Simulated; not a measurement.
# How long does HSE06 take for In31O47Cl?

The system is a supercell of composition In31O47Cl. A run at the HSE06 level (79 atoms, 1×1×1 k mesh) needed 2.6 min, on 8 threads of an Intel Xeon Platinum 8259CL (Cascade Lake), building on an earlier run. Every run below took under five minutes.

Cell: 79 atoms, edges of 10.289 Å, angles of 90°, 13.79 Å³ per atom. Single points with forces, computed with an electronic-structure code. Settings: a 1×1×1 k mesh; no spin polarisation. Each one ran with 8 threads of an Intel Xeon Platinum 8259CL (Cascade Lake).
- PBE (plane waves to 420 eV with PAW (an earlier set); started from an earlier run): 5.2 s; gap 0.57 eV, largest force 0.014 eV/Å
- r²SCAN (plane waves to 500 eV with PAW (an earlier set)): 23 s; gap 1.04 eV, largest force 0.330 eV/Å
- HSE06 (plane waves to 420 eV with PAW (an earlier set); started from an earlier run; also populations and analysis of states): 2.6 min; gap 2.06 eV, largest force 1.059 eV/Å

No ratio to PBE is drawn for r²SCAN or HSE06, since the runs differ in settings. From PBE to HSE06 the gap goes from 0.57 to 2.06 eV.

The HSE06 run was launched with `dft run input.yaml --threads 8 --pin off --max-ram 19783MiB --backend cpu --events-out ev --progress --plain --runs-dir out`.

Times are wall-clock times, each measured once on a host shared with other jobs, which makes it rough. The program was a development build of December 2026, and later builds may differ in speed. Gaps lie between the cell's highest filled and lowest empty level on the k mesh. Results belong to these settings; their convergence is not shown here.
